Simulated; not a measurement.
# C3H4Al: results and run times by method

C3H4Al (SMILES C#C[CH2][AlH+]) has 8 atoms, and is taken here with a charge of +1 and with spin multiplicity 1. A run at the r²SCAN-D4/def2-SVP level (80 basis functions) finished in 2.1 s, on 2 threads of an Intel Xeon at 2.5 GHz (Skylake/Cascade Lake). Every run below took under ten seconds.

Neighbour distances: Al–C 1.98 Å, C–C 1.20 to 1.46 Å, Al–H 1.54 Å, C–H 1.05 to 1.11 Å. Single points, computed with an electronic-structure code. Hardware for each run: 2 threads of an Intel Xeon at 2.5 GHz (Skylake/Cascade Lake).

| Method | Basis | Energy (hartree) | Wall time | Notes |
| --- | --- | --- | --- | --- |
| r²SCAN-D4 | def2-SVP (80 functions) | −358.50779 | 2.1 s | no search from other starts |
| HF | STO-3G (28 functions) | −353.29948 | 0.31 s |  |

No ratio is drawn from the two times, since the runs differ in settings.

The r²SCAN-D4/def2-SVP run was launched with `dft run input.yaml --threads 2 --pin off --max-ram 4350MiB --events-out events.jsonl --progress --plain --runs-dir runs`.

Times are wall-clock times, each measured once on a shared host, where other jobs can slow it. The program was a development build of December 2026, and later builds may differ in speed. Unless noted, its times include a search for a lower state from other starts. Results belong to these settings; their convergence is not shown here.
